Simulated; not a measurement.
What r²SCAN and CCSD(T) cost for CH3GeO

CH3GeO (SMILES [CH3][Ge-]=[O]) has 6 atoms, and is taken here with a charge of −1 and with spin multiplicity 1. A run at the CCSD(T)/def2-SVPD level (105 basis functions) needed 21 s, on 2 threads of an Intel Xeon at 2.5 GHz (Skylake/Cascade Lake).

Neighbour distances: Ge–O 1.70 Å, Ge–C 2.08 Å, C–H 1.10 to 1.11 Å. Single points, computed with an electronic-structure code. Each run used 2 threads of an Intel Xeon at 2.5 GHz (Skylake/Cascade Lake).

Method   Basis                        Energy (hartree)  Correlation energy (hartree)  HOMO–LUMO gap (eV)  Wall time  Notes
PBE0     def2-TZVPD (158 functions)   −2191.81883       –                             3.94                7.2 s      also forces
MP2      def2-TZVPPD (182 functions)  −2190.57207       −0.69117                      –                   11 s       11 frozen orbitals
CCSD(T)  def2-SVPD (105 functions)    −2190.11616       −0.63332                      –                   21 s       11 frozen orbitals

No ratio to PBE0/def2-TZVPD is drawn for MP2/def2-TZVPPD or CCSD(T)/def2-SVPD, since the runs differ in settings.

Another geometry was used too. Neighbour distances: Ge–O 1.64 Å, Ge–C 2.23 Å, C–H 1.09 to 1.10 Å. Single point, run with an electronic-structure code. Settings: def2-SVPD (105 functions); no search from other starts. r²SCAN-D4 took 2.4 s on 2 threads of an Intel Xeon at 2.5 GHz (Skylake/Cascade Lake). Result: energy −2191.74864 hartree.

The CCSD(T)/def2-SVPD run was launched with:
    dft run input.yaml --threads 2 --pin off --max-ram 4350MiB --events-out events.jsonl --progress --plain --runs-dir runs

Times are wall-clock times, each measured once on a shared host, where other jobs can slow it. The program was a development build of December 2026, and later builds may differ in speed. Unless noted, its times include a search for a lower state from other starts. Results belong to these settings; their convergence is not shown here.
